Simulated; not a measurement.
Timings for Li4Cl4: PBE, CCSD(T) and more

Li4Cl4 has 8 atoms, and is taken here with a charge of −1 and with spin multiplicity 2. A run at the CCSD(T)/def2-SVPD level (156 basis functions) needed 2.2 min, on 4 threads of an Arm Neoverse V2, building on an earlier run.

Neighbour distances: Li–Cl 2.17 to 2.47 Å, Li–Li 2.86 to 3.04 Å. Single points, run with an electronic-structure code. Settings: unrestricted; no search from other starts; started from an earlier run. Each one ran with 4 threads of an Arm Neoverse V2.

Method        Basis                       Energy (hartree)  Correlation energy (hartree)  Wall time  Notes
BLYP-D4       def2-TZVPD (252 functions)  −1871.42646       –                             7.5 s
PBE-D4        def2-TZVPD (252 functions)  −1870.59428       –                             7.5 s      also forces
r²SCAN-D4     def2-TZVPD (252 functions)  −1871.30495       –                             14 s
CAM-B3LYP-D4  def2-TZVPD (252 functions)  −1871.46308       –                             13 s
HSE06-D4      def2-TZVPD (252 functions)  −1870.72745       –                             14 s
PBE0-D4       def2-TZVPD (252 functions)  −1870.76282       –                             14 s
MP2           def2-TZVPD (252 functions)  −1869.29198       −0.93851                      7.5 s      20 frozen orbitals
CCSD(T)       def2-SVPD (156 functions)   −1868.47199       −0.71713                      2.2 min    20 frozen orbitals

No ratio to PBE-D4/def2-TZVPD is drawn for the higher levels, since the runs differ in settings. The highest filled level lies above zero in at least one run, where the extra charge is then held only by the finite basis.

The CCSD(T)/def2-SVPD run was launched with:
    dft run in.yaml --threads 4 --pin off --events-out ev --progress --plain --max-ram 4787MiB

Times are wall-clock times, each measured once on a host shared with other jobs, which makes it rough. The program was a development build of December 2026, and later builds may differ in speed. Results belong to these settings; their convergence is not shown here.
